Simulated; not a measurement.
# Timings for CHAl2F2: r²SCAN, MP2 and more

CHAl2F2 (SMILES [F][Al]1[CH][Al]1[F]) has 6 atoms, and is taken here as neutral and with spin multiplicity 2. A run at the MP2/def2-TZVPP level (191 basis functions) finished in 51 s, on 1 thread of an AMD EPYC (Zen 3). Every run below took under five minutes.

Neighbour distances: Al–Al 2.53 Å, Al–F 1.66 Å, Al–C 1.86 Å, C–H 1.10 Å. Single points, computed with an electronic-structure code. Settings: unrestricted. Each one ran with 1 thread of an AMD EPYC (Zen 3).

| Method | Basis | Energy (hartree) | Correlation energy (hartree) | Dipole (D) | Wall time | Notes |
| --- | --- | --- | --- | --- | --- | --- |
| PBE0 | def2-TZVPD (212 functions) | −722.97798 | – | 0.59 | 60 s | also forces |
| MP2 | def2-TZVPP (191 functions) | −722.13691 | −0.78508 | – | 51 s | 13 frozen orbitals |
| CCSD(T) | def2-SVP (83 functions) | −721.51999 | −0.64786 | – | 34 s | 13 frozen orbitals |

No ratio to PBE0/def2-TZVPD is drawn for MP2/def2-TZVPP or CCSD(T)/def2-SVP, since the runs differ in settings.

Another geometry was used too. Neighbour distances: Al–Al 2.55 Å, Al–F 1.67 Å, Al–C 1.96 Å, C–H 1.10 Å. Single point, computed with an electronic-structure code. Settings: def2-SVP (83 functions); unrestricted; no search from other starts. r²SCAN-D4 took 10 s on 1 thread of an AMD EPYC (Zen 3). Result: energy −722.81037 hartree.

The MP2/def2-TZVPP run was launched with `dft run input.yaml --threads 1 --pin off --max-ram 2610MiB --events-out events.jsonl --progress --plain --runs-dir runs`.

Times are wall-clock times, each measured once on a host shared with other jobs, which makes it rough. The program was a development build of December 2026, and later builds may differ in speed. Unless noted, its times include a search for a lower state from other starts. Results belong to these settings; their convergence is not shown here.
